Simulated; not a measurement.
# Timings for BSiH3O: PBE, CCSD(T) and more

BSiH3O has 6 atoms, and is taken here as neutral and with spin multiplicity 1. A run at the CCSD(T)/def2-TZVPP level (146 basis functions) needed 14 s, on 2 threads of an Arm Neoverse V1.

Neighbour distances include: Si–O 1.79 Å, B–Si 1.96 Å, B–O 1.63 Å, O–H 0.96 Å. Single points, computed with an electronic-structure code. Settings: def2-TZVPP (146 functions). Each one ran with 2 threads of an Arm Neoverse V1.

| Method | Energy (hartree) | Correlation energy (hartree) | HOMO–LUMO gap (eV) | Wall time | Notes |
| --- | --- | --- | --- | --- | --- |
| PBE-D4 | −391.09621 | – | – | 1.3 s |  |
| r²SCAN-D4 | −391.27779 | – | – | 2.9 s |  |
| B3LYP-D4 | −391.39813 | – | – | 1.8 s |  |
| PBE0-D4 | −391.12549 | – | 3.46 | 1.8 s |  |
| ωB97M-V | −391.30858 | – | – | 6.5 s |  |
| CCSD(T) | −390.71767 | −0.50409 | – | 14 s | 7 frozen orbitals |

On like hardware and at like settings, r²SCAN-D4 took about 2.2 times as long as PBE-D4, ωB97M-V about 5.0 times and CCSD(T) about 10 times.

The CCSD(T) run was launched with `dft run in.yaml --threads 2 --pin off --events-out ev --progress --plain --max-ram 4352MiB`.

Each time is the wall time of a single run on a shared host, where other jobs can slow it. The times of the program are those of a development build of December 2026. Unless noted, its times include a search for a lower state from other starts. Results belong to these settings; their convergence is not shown here.
